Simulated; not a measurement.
# The cost of calculations on InGeSiHCl

InGeSiHCl (SMILES [Cl][Ge][Si][In].[H]) has 5 atoms, and is taken here as neutral and with spin multiplicity 2. A run at the r²SCAN-D4/def2-SVP level (99 basis functions) took 2.7 s, on 2 threads of an Intel Xeon 6975P-C (Granite Rapids).

Neighbour distances: In–Si 2.84 Å, Ge–Cl 2.22 Å, Ge–Si 2.42 Å. No bond of normal length joins InGeSiCl and H, which come within 2.29 Å. Single points, run with an electronic-structure code. Settings: unrestricted. Each one ran with 2 threads of an Intel Xeon 6975P-C (Granite Rapids).

| Method | Basis | Energy (hartree) | Wall time | Notes |
| --- | --- | --- | --- | --- |
| r²SCAN-D4 | def2-SVP (99 functions) | −3016.90178 | 2.7 s | no search from other starts; core potential |
| HF | STO-3G (64 functions) | −8475.23027 | 7.5 s |  |

No cost ratio is given, since the runs differ in settings. ⟨S²⟩ of the unrestricted determinant reaches 1.36, against 0.75 for a pure spin state.

The r²SCAN-D4/def2-SVP run was launched with `dft run input.yaml --threads 2 --pin off --max-ram 4350MiB --events-out events.jsonl --progress --plain --runs-dir runs`.

Times are wall-clock times, each measured once on a shared host, where other jobs can slow it. The program was a development build of December 2026, and later builds may differ in speed. Unless noted, its times include a search for a lower state from other starts. Results belong to these settings; their convergence is not shown here.
